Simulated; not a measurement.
# What PBE and r²SCAN cost for LaAl3N2

The system is a crystal of composition LaAl3N2. A run at the r²SCAN level (6 atoms, 12×12×4 k mesh) took 5.7 s, on 1 thread of an AMD EPYC 9R45 (Zen 5). Every run below took under a minute.

Cell: 6 atoms, space group P-3m1, edges of 3.122, 3.122 and 10.258 Å, angles of 90°, 90° and 120°, 14.43 Å³ per atom. Single points with forces and stress, computed with an electronic-structure code. Settings: a 12×12×4 k mesh; no spin polarisation. Each one ran with 1 thread of an AMD EPYC 9R45 (Zen 5).

| Method | Basis | Gap (eV) | Pressure (GPa) | Largest force (eV/Å) | Wall time | Notes |
| --- | --- | --- | --- | --- | --- | --- |
| PBE | PAW, 420 eV | none | 0.0 | 0.000 | 44 s | also bands on a path, DOS, Bader charges, populations and fields on a grid |
| r²SCAN | PAW, 500 eV | none | −2.2 | 0.142 | 5.7 s |  |

No ratio is drawn from the two times, since the runs differ in settings.

The r²SCAN run was launched with `dft run input.yaml --threads 1 --pin off --max-ram 2560MiB --backend cpu --events-out ev --progress --plain --runs-dir out`.

Each time is the wall time of a single run on a host shared with other jobs, which makes it rough. The times of the program are those of a development build of December 2026. The results hold for the settings shown, and need not be converged.
